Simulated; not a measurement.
Timings for BSnGeH2F: HF and r²SCAN

BSnGeH2F has 6 atoms, and is taken here as neutral and with spin multiplicity 3, which need not be its ground state. A run at the r²SCAN-D4/def2-SVP level (96 basis functions) took 14 s, on 1 thread of an AMD EPYC (Zen 3). Every run below took under a minute.

Neighbour distances include: Sn–Ge 3.24 Å, B–Sn 2.22 Å, Ge–F 1.85 Å, B–Ge 2.12 Å. Single points, run with an electronic-structure code. Settings: unrestricted. Each one ran with 1 thread of an AMD EPYC (Zen 3).

Method     Basis                    Energy (hartree)  Wall time  Notes
r²SCAN-D4  def2-SVP (96 functions)  −2416.79222       14 s       no search from other starts; core potential
HF         STO-3G (57 functions)    −8138.47212       13 s

No ratio is drawn from the two times, since the runs differ in settings.

The r²SCAN-D4/def2-SVP run was launched with:
    dft run input.yaml --threads 1 --pin off --max-ram 2610MiB --events-out events.jsonl --progress --plain --runs-dir runs

Times are wall-clock times, each measured once on a shared host, where other jobs can slow it. The times of the program are those of a development build of December 2026. Unless noted, its times include a search for a lower state from other starts. Results belong to these settings; their convergence is not shown here.
